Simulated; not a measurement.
# The cost of calculations on AlSiH3OBrF

AlSiH3OBrF (SMILES [F][AlH-]([Br])[O+]=[SiH2]) has 8 atoms, and is taken here as neutral and with spin multiplicity 1. A run at the r²SCAN-D4/def2-SVP level (111 basis functions) took 1.1 s, on 2 threads of an Intel Xeon 6975P-C (Granite Rapids).

Neighbour distances include: Al–Br 2.28 Å, Al–F 1.66 Å, Si–O 1.53 Å, Al–O 1.90 Å. Single points, computed with an electronic-structure code. Each one ran with 2 threads of an Intel Xeon 6975P-C (Granite Rapids).

| Method | Basis | Energy (hartree) | HOMO–LUMO gap (eV) | Wall time | Notes |
| --- | --- | --- | --- | --- | --- |
| r²SCAN-D4 | def2-SVP (111 functions) | −3282.35324 | 1.83 | 1.1 s | no search from other starts |
| HF | STO-3G (49 functions) | −3243.01000 | – | 0.18 s |  |

No ratio is drawn from the two times, since the runs differ in settings.

The r²SCAN-D4/def2-SVP run was launched with `dft run input.yaml --threads 2 --pin off --max-ram 4350MiB --events-out events.jsonl --progress --plain --runs-dir runs`.

Times are wall-clock times, each measured once on a host shared with other jobs, which makes it rough. The times of the program are those of a development build of December 2026. Unless noted, its times include a search for a lower state from other starts. The results hold for the settings shown, and need not be converged.
